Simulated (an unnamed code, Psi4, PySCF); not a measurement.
# What PBE and CCSD(T) cost for C3H3NS

C3H3NS (SMILES c1cscn1) has 8 atoms, and is taken here as neutral and with spin multiplicity 1. A run at the CCSD(T)/aug-cc-pVDZ level (146 basis functions) took 46 s in the unnamed code, on 1 thread of an Arm Neoverse V2.

Neighbour distances: C–S 1.70 to 1.72 Å, C–N 1.30 to 1.36 Å, C–C 1.36 Å, C–H 1.08 Å. Single points, run with PySCF 2.14.0.

| Method | Basis | Energy (hartree) | Correlation energy (hartree) | HOMO–LUMO gap (eV) | Dipole (D) | Hardware | Notes |
| --- | --- | --- | --- | --- | --- | --- | --- |
| PBE | 6-31G* (80 functions) | −568.64834 | – | 4.68 | 1.39 | 1 thread, Arm Neoverse V1 |  |
| revPBE | 6-31G* (80 functions) | −568.91315 | – | 4.68 | 1.38 | 1 thread, Arm Neoverse V1 |  |
| TPSS | 6-31G* (80 functions) | −569.08443 | – | 4.80 | 1.39 | 1 thread, Arm Neoverse V1 |  |
| r²SCAN | 6-31G* (80 functions) | −568.90470 | – | 5.00 | 1.45 | 1 thread, Arm Neoverse V1 |  |
| HF | 3-21G (55 functions) | −564.35796 | – | 12.82 | 1.55 | 1 thread, Arm Neoverse V1 |  |
| B3LYP | 6-31G* (80 functions) | −569.03940 | – | 6.23 | 1.47 | 1 thread, Arm Neoverse V1 |  |
| BHLYP | 6-31G* (80 functions) | −568.91676 | – | 8.61 | 1.54 | 1 thread, Arm Neoverse V1 |  |
| PBE0 | 6-31G* (80 functions) | −568.69144 | – | 6.67 | 1.49 | 1 thread, Arm Neoverse V1 |  |
| B2PLYP | 6-31G* (80 functions) | −568.70267 | – | – | – | 1 thread, Arm Neoverse V1 | 9 frozen orbitals |
| G₀W₀@BP86 | pc-1 (89 functions) | – | – | 10.48 | – | 1 thread, Intel Xeon Platinum 8488C (Sapphire Rapids) |  |
| CCSD(T) | 6-31G* (80 functions) | −568.00505 | −0.71957 | – | – | 1 thread, Arm Neoverse V1 | 9 frozen orbitals |

The GW gap is that between quasiparticle levels.

The geometry is the same as above. Single points, computed with the unnamed code.

| Method | Basis | Energy (hartree) | Correlation energy (hartree) | HOMO–LUMO gap (eV) | Dipole (D) | Wall time | Hardware | Notes |
| --- | --- | --- | --- | --- | --- | --- | --- | --- |
| PBE | def2-SVP (89 functions) | −568.42447 | – | – | – | 0.61 s | 1 thread, Intel Xeon Platinum 8488C (Sapphire Rapids) |  |
| HF | aug-cc-pVDZ (146 functions) | −567.33117 | – | 10.37 | – | 2.4 s | 1 thread, Arm Neoverse V2 |  |
| B3LYP | 6-31G* (85 functions) | −569.04592 | – | 6.23 | 1.48 | 8.7 s | 1 thread, Arm Neoverse V2 | also forces |
| RPA@PBE | 6-31G* (85 functions) | −568.27742 | −1.03159 | – | – | 1.8 s | 1 thread, Intel Xeon Platinum 8488C (Sapphire Rapids) | 9 frozen orbitals |
| CCSD(T) | aug-cc-pVDZ (146 functions) | −568.10865 | −0.77746 | – | – | 46 s | 1 thread, Arm Neoverse V2 | 9 frozen orbitals |

On like hardware and at like settings, CCSD(T)/aug-cc-pVDZ took about 20 times as long as HF/aug-cc-pVDZ. No ratio to HF/aug-cc-pVDZ is drawn for B3LYP/6-31G* or RPA@PBE/6-31G*, since the runs differ in hardware or settings.

The geometry is the same as above. Single points, run with Psi4 1.11. Settings: 6-31G* (80 functions).

| Method | Energy (hartree) | Correlation energy (hartree) | HOMO–LUMO gap (eV) | Dipole (D) | Hardware | Notes |
| --- | --- | --- | --- | --- | --- | --- |
| PBE | −568.64834 | – | 4.68 | 1.39 | 1 thread, Intel Xeon Platinum 8375C (Ice Lake) |  |
| r²SCAN | −568.90472 | – | 5.00 | 1.45 | 1 thread, Intel Xeon Platinum 8375C (Ice Lake) |  |
| HF | −567.28548 | – | 12.57 | 1.54 | 1 thread, Intel Xeon Platinum 8259CL (Cascade Lake) | also forces |
| ωB97M-V | −568.94464 | – | 10.99 | 1.53 | 1 thread, Intel Xeon Platinum 8259CL (Cascade Lake) |  |
| DSD-PBEP86 | −568.33292 | – | – | – | 1 thread, Intel Xeon at 2.7 GHz | 9 frozen orbitals; density fitting for correlation |
| MP2 | −567.94732 | −0.66185 | – | – | 1 thread, Intel Xeon Platinum 8259CL (Cascade Lake) | 9 frozen orbitals |
| MP3 | −567.96654 | −0.68107 | – | – | 1 thread, Intel Xeon Platinum 8259CL (Cascade Lake) | 9 frozen orbitals |
| CCSD | −567.97427 | −0.68880 | – | – | 1 thread, Intel Xeon Platinum 8259CL (Cascade Lake) | 9 frozen orbitals |

MP2 gives 96 % of the correlation energy of CCSD.

Neighbour distances at the start: C–S 1.73 to 1.75 Å, C–N 1.31 to 1.37 Å, C–C 1.38 Å, C–H 1.10 Å. Geometry optimisations, computed with the unnamed code.

| Method | Basis | Energy (hartree) | Dipole (D) | Wall time | Hardware | Notes |
| --- | --- | --- | --- | --- | --- | --- |
| PBE-D4 | def2-SVP (89 functions) | −568.43445 | 1.48 | 4.6 s | 4 threads, Arm Neoverse V2 |  |
| r²SCAN-D4 | def2-TZVPP (208 functions) | −569.01261 | 1.54 | 54 s | 4 threads, Arm Neoverse N1 |  |
| PBE0-D4 | def2-TZVPP (208 functions) | −568.80008 | 1.59 | 29 s | 4 threads, Intel Xeon Platinum 8175M (Skylake) |  |
| B2PLYP | def2-TZVPP (208 functions) | −568.86412 | – | 2.6 min | 4 threads, Arm Neoverse N1 | 9 frozen orbitals |

No ratio to PBE-D4/def2-SVP is drawn for r²SCAN-D4/def2-TZVPP, PBE0-D4/def2-TZVPP or B2PLYP/def2-TZVPP, since the runs differ in hardware and settings.

The CCSD(T)/aug-cc-pVDZ run was launched with `dft run input.yaml --threads 1 --pin off --max-ram 2610MiB --events-out events.jsonl --progress --plain --runs-dir runs`.

Times are wall-clock times, each measured once on a host shared with other jobs, which makes it rough. The times of the unnamed code are those of a development build of December 2026. Unless noted, its times include a search for a lower state from other starts. The results hold for the settings shown, and need not be converged.
